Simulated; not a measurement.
What PBE and RPA@PBE cost for Pd4S3

Pd4S3 has 7 atoms, and is taken here as neutral and with spin multiplicity 1. A run at the RPA@PBE/def2-TZVP level (271 basis functions) needed 11 s, on 4 threads of an Intel Xeon 6975P-C (Granite Rapids), building on an earlier run.

Neighbour distances: Pd–Pd 2.91 to 2.99 Å, Pd–S 2.27 to 2.37 Å. Single points, run with an electronic-structure code. Settings: def2-TZVP (271 functions); no search from other starts; core potential; started from an earlier run. Each run used 4 threads of an Intel Xeon 6975P-C (Granite Rapids).

Method      Energy (hartree)  Correlation energy (hartree)  HOMO–LUMO gap (eV)  Dipole (D)  Wall time  Notes
LDA         −1701.63096       –                             0.51                –           1.9 s
PBE-D4      −1706.13668       –                             0.52                1.22        3.8 s      also forces
r²SCAN-D4   −1706.62709       –                             0.64                –           7.5 s
HSE06-D4    −1706.00307       –                             1.40                –           7.5 s
PBE0-D4     −1706.02566       –                             2.14                –           10 s
r²SCAN0-D4  −1706.35100       –                             2.23                –           11 s
MP2         −1703.59182       −2.82996                      –                   –           45 s       15 frozen orbitals
RPA@PBE     −1704.27237       −3.69143                      –                   –           11 s       15 frozen orbitals

No ratio to PBE-D4 is drawn for the higher levels, since the runs differ in settings.

The RPA@PBE run was launched with:
    dft run in.yaml --threads 4 --pin off --events-out ev --progress --plain --max-ram 4787MiB

Times are wall-clock times, each measured once on a shared host, where other jobs can slow it. The program was a development build of December 2026, and later builds may differ in speed. Results belong to these settings; their convergence is not shown here.
